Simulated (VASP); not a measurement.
# What PBE and r²SCAN cost for Sn5As

The system is a crystal of composition Sn5As. A run at the r²SCAN level (6 atoms, 8×8×8 k mesh) finished in 25 min in VASP, with 1 MPI rank on an Intel Xeon.

Cell: 6 atoms, space group I-4m2, edges of 6.277 Å, angles of 124.1°, 124.1° and 83°, 27.10 Å³ per atom. Single points with forces and stress, computed with VASP 6.6.1. Settings: an 8×8×8 k mesh; no spin polarisation.

| Method | Basis | Gap (eV) | Pressure (GPa) | Largest force (eV/Å) | Wall time | Hardware | Notes |
| --- | --- | --- | --- | --- | --- | --- | --- |
| PBE | PAW (As, Sn_d), 500 eV | none | −0.1 | 0.005 | 5.9 min | 1 MPI rank, AMD EPYC (Zen 5) |  |
| r²SCAN | PAW (As, Sn_d), 550 eV | none | −1.5 | 0.035 | 25 min | 1 MPI rank, Intel Xeon | also fields on a grid |

No ratio is drawn from the two times, since the runs differ in hardware and settings. The time of r²SCAN includes a first step with PBE, which took 6.6 min.

Each step of the r²SCAN run was launched with `mpirun -np 1 vasp_std > vasp.out`.

Each time is the wall time of a single run on a shared host, where other jobs can slow it. Results belong to these settings; their convergence is not shown here.
